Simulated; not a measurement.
# What HF and r²SCAN cost for ZrH2O2I2

ZrH2O2I2 has 7 atoms, and is taken here as neutral and with spin multiplicity 3, which need not be its ground state. A run at the r²SCAN-D4/def2-SVP level (121 basis functions) took 8.1 s, on 2 threads of an Arm Neoverse V1. Every run below took under a minute.

Neighbour distances include: Zr–I 2.88 to 3.00 Å, O–I 2.45 Å, Zr–O 1.83 to 1.88 Å, Zr–H 1.77 Å. Single points, computed with an electronic-structure code. Settings: unrestricted. Each one ran with 2 threads of an Arm Neoverse V1.

| Method | Basis | Energy (hartree) | Wall time | Notes |
| --- | --- | --- | --- | --- |
| r²SCAN-D4 | def2-SVP (121 functions) | −794.25421 | 8.1 s | no search from other starts; core potential |
| HF | STO-3G (93 functions) | −17353.61886 | 28 s |  |

No cost ratio is given, since the runs differ in settings.

The r²SCAN-D4/def2-SVP run was launched with `dft run input.yaml --threads 2 --pin off --max-ram 5220MiB --events-out events.jsonl --progress --plain --runs-dir runs`.

Times are wall-clock times, each measured once on a host shared with other jobs, which makes it rough. The times of the program are those of a development build of December 2026. Unless noted, its times include a search for a lower state from other starts. The results hold for the settings shown, and need not be converged.
